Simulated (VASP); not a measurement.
# The cost of calculations on Al3BiO3

The system is a crystal of composition Al3BiO3. A run at the r²SCAN level (14 atoms, 4×4×10 k mesh) took 3.8 min in VASP, with 8 MPI ranks on an Intel Xeon 6975P-C (Granite Rapids).

Cell: 14 atoms, space group P6_3/m, edges of 9.910, 9.910 and 3.071 Å, angles of 90°, 90° and 120°, 18.66 Å³ per atom. Single points with forces and stress, run with VASP 6.6.1. Settings: plane waves to 520 eV with PAW (Al, Bi_d, O); a 4×4×10 k mesh; no spin polarisation.
- PBE (also bands on a path): 13 min with 4 MPI ranks on an Intel Xeon Platinum 8488C (Sapphire Rapids); no gap, pressure 0.1 GPa, largest force 0.005 eV/Å
- r²SCAN: 3.8 min with 8 MPI ranks on an Intel Xeon 6975P-C (Granite Rapids); no gap, pressure −2.9 GPa, largest force 0.256 eV/Å

No cost ratio is given, since the runs differ in hardware and settings.

The r²SCAN run was launched with `mpirun -np 8 vasp_std > vasp.out`.

Times are wall-clock times, each measured once on a host shared with other jobs, which makes it rough. The results hold for the settings shown, and need not be converged.
